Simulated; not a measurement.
# What HF and r²SCAN cost for C4H5N3

C4H5N3 (SMILES Cc1cncnn1) has 12 atoms, and is taken here as neutral and with spin multiplicity 1. A run at the r²SCAN-D4/def2-SVP level (123 basis functions) finished in 2.3 s, on 2 threads of an AMD EPYC 7R43 (Zen 3). Every run below took under ten seconds.

Neighbour distances: N–N 1.30 Å, C–N 1.31 to 1.33 Å, C–C 1.40 to 1.49 Å, C–H 1.08 to 1.09 Å. Single points, computed with an electronic-structure code. Each one ran with 2 threads of an AMD EPYC 7R43 (Zen 3).
- r²SCAN-D4 (def2-SVP, 123 functions; no search from other starts): 2.3 s; energy −319.22320 hartree
- HF (STO-3G, 40 functions): 0.28 s; energy −313.68608 hartree

No cost ratio is given, since the runs differ in settings.

The r²SCAN-D4/def2-SVP run was launched with `dft run input.yaml --threads 2 --pin off --max-ram 4350MiB --events-out events.jsonl --progress --plain --runs-dir runs`.

Each time is the wall time of a single run on a host shared with other jobs, which makes it rough. The times of the program are those of a development build of December 2026. Unless noted, its times include a search for a lower state from other starts. The results hold for the settings shown, and need not be converged.
